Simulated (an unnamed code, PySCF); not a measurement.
# What r²SCAN and CCSD(T) cost for C5H5NO

C5H5NO (SMILES C=Cc1cnco1) has 12 atoms, and is taken here as neutral and with spin multiplicity 1. A run at the CCSD(T)/def2-SVP level (123 basis functions) finished in 62 s in the unnamed code, on 2 threads of an AMD EPYC (Zen 3).

Neighbour distances: C–O 1.34 to 1.36 Å, C–N 1.29 to 1.37 Å, C–C 1.34 to 1.44 Å, C–H 1.09 Å. Single points, computed with the unnamed code. Each one ran with 2 threads of an AMD EPYC (Zen 3).
- MP2 (def2-TZVPP, 287 functions; 7 frozen orbitals): 35 s; energy −322.85916 hartree, correlation energy −1.21412 hartree
- CCSD(T) (def2-SVP, 123 functions; 7 frozen orbitals): 62 s; energy −322.34761 hartree, correlation energy −1.06975 hartree

No ratio is drawn from the two times, since the runs differ in settings.

Another geometry was used too. Neighbour distances: C–O 1.33 to 1.36 Å, C–N 1.29 to 1.36 Å, C–C 1.33 to 1.44 Å, C–H 1.07 to 1.08 Å. TDDFT calculation with polarisability, computed with PySCF 2.14.0 (with in-house routines). Settings: def2-SVPD (183 functions); density fitting; PBE0 (6 singlets and 2 triplets). Result: lowest singlet excitation 5.08 eV, HOMO–LUMO gap 5.41 eV.

Neighbour distances: C–O 1.33 to 1.36 Å, C–N 1.29 to 1.36 Å, C–C 1.33 to 1.44 Å, C–H 1.07 to 1.08 Å. Single point, run with the unnamed code. Settings: def2-SVP (123 functions); no search from other starts. r²SCAN-D4 took 4.8 s on 2 threads of an AMD EPYC (Zen 3). Result: energy −323.05547 hartree, HOMO–LUMO gap 3.83 eV.

The CCSD(T)/def2-SVP run was launched with `dft run input.yaml --threads 2 --pin off --max-ram 5220MiB --events-out events.jsonl --progress --plain --runs-dir runs`.

Times are wall-clock times, each measured once on a shared host, where other jobs can slow it. The unnamed code was a development build of December 2026, and later builds may differ in speed. Unless noted, its times include a search for a lower state from other starts. Results belong to these settings; their convergence is not shown here.
